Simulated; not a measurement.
# How long does CCSD(T) take for C4H7BN2Si?

C4H7BN2Si (SMILES Bc1ccnc([SiH3])n1) has 15 atoms, and is taken here as neutral and with spin multiplicity 1. A run at the CCSD(T)/def2-SVP level (151 basis functions) finished in 22 s, on 2 threads of an Intel Xeon 6975P-C (Granite Rapids).

Neighbour distances include: Si–C 1.90 Å, C–N 1.33 to 1.36 Å, C–C 1.40 Å, B–C 1.56 Å. Single points, computed with an electronic-structure code. Each run used 2 threads of an Intel Xeon 6975P-C (Granite Rapids).

| Method | Basis | Energy (hartree) | Correlation energy (hartree) | Wall time | Notes |
| --- | --- | --- | --- | --- | --- |
| MP2 | def2-TZVPP (357 functions) | −579.37330 | −1.23085 | 18 s | 12 frozen orbitals |
| CCSD(T) | def2-SVP (151 functions) | −578.82781 | −1.10935 | 22 s | 12 frozen orbitals |

No ratio is drawn from the two times, since the runs differ in settings.

Another geometry was used too. Neighbour distances include: Si–C 1.89 Å, C–N 1.32 to 1.34 Å, C–C 1.39 to 1.40 Å, B–C 1.56 Å. Single point, computed with an electronic-structure code. Settings: def2-SVP (151 functions); no search from other starts. r²SCAN-D4 took 2.5 s on 2 threads of an Intel Xeon 6975P-C (Granite Rapids). Result: energy −579.92927 hartree, HOMO–LUMO gap 2.42 eV.

The CCSD(T)/def2-SVP run was launched with `dft run input.yaml --threads 2 --pin off --max-ram 5220MiB --events-out events.jsonl --progress --plain --runs-dir runs`.

Times are wall-clock times, each measured once on a shared host, where other jobs can slow it. The program was a development build of December 2026, and later builds may differ in speed. Unless noted, its times include a search for a lower state from other starts. The results hold for the settings shown, and need not be converged.
